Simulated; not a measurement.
What r²SCAN and CCSD(T) cost for C2H4FNaSn

C2H4FNaSn has 9 atoms, and is taken here as neutral and with spin multiplicity 1. A run at the CCSD(T)/def2-SVP level (103 basis functions) needed 14 s, on 2 threads of an Arm Neoverse V2.

Neighbour distances include: Na–Sn 3.02 Å, Sn–F 2.15 Å, Sn–C 2.10 Å, Na–F 2.09 Å. Single points, computed with an electronic-structure code. Settings: core potential. Each one ran with 2 threads of an Arm Neoverse V2.

Method   Basis                       Energy (hartree)  Correlation energy (hartree)  Wall time  Notes
MP2      def2-TZVPP (231 functions)  −553.90752        −1.10420                      6.3 s      8 frozen orbitals
CCSD(T)  def2-SVP (103 functions)    −553.17144        −0.64449                      14 s       8 frozen orbitals

No cost ratio is given, since the runs differ in settings.

Another geometry was used too. Neighbour distances include: Na–Sn 2.94 Å, Sn–F 2.27 Å, Sn–C 2.07 Å, Na–F 1.91 Å. Single point, run with an electronic-structure code. Settings: def2-SVP (103 functions); no search from other starts; core potential. r²SCAN-D4 took 2.1 s on 2 threads of an Arm Neoverse V2. Result: energy −554.84837 hartree.

The CCSD(T)/def2-SVP run was launched with:
    dft run input.yaml --threads 2 --pin off --max-ram 4350MiB --events-out events.jsonl --progress --plain --runs-dir runs

Times are wall-clock times, each measured once on a host shared with other jobs, which makes it rough. The times of the program are those of a development build of December 2026. Unless noted, its times include a search for a lower state from other starts. The results hold for the settings shown, and need not be converged.
